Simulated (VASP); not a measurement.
# What PBEsol and r²SCAN cost for LaB2

The system is a crystal of composition LaB2. A run at the r²SCAN level (6 atoms, 5×7×5 k mesh) finished in 3.5 min in VASP, with 1 MPI rank on an Intel Xeon. Every run below took under five minutes.

Cell: 6 atoms, space group Pmmn, edges of 5.575, 3.418 and 4.875 Å, angles of 90°, 15.48 Å³ per atom. Single point with forces and stress, run with VASP 6.6.1. Settings: plane waves to 520 eV with PAW (B, La); a 6×10×7 k mesh; no spin polarisation. PBEsol took 2.5 min with 1 MPI rank on an Intel Xeon Platinum 8488C (Sapphire Rapids). Result: no gap, pressure 2.0 GPa, largest force 2.089 eV/Å.

The forces show that the atoms are well away from equilibrium.

Another cell: 6 atoms, space group Pmmn, edges of 5.565, 3.432 and 4.846 Å, angles of 90°, 15.43 Å³ per atom. Single point with forces and stress, run with VASP 6.6.1. Settings: plane waves to 550 eV with PAW (B, La); a 5×7×5 k mesh; no spin polarisation. r²SCAN took 3.5 min with 1 MPI rank on an Intel Xeon. Result: no gap, pressure 7.2 GPa, largest force 2.430 eV/Å.

The forces show that the atoms are well away from equilibrium. The time of r²SCAN includes a first step with PBE, which took 56 s.

Each step of the r²SCAN run was launched with `mpirun -np 1 vasp_std > vasp.out`.

Times are wall-clock times, each measured once on a shared host, where other jobs can slow it. Results belong to these settings; their convergence is not shown here.
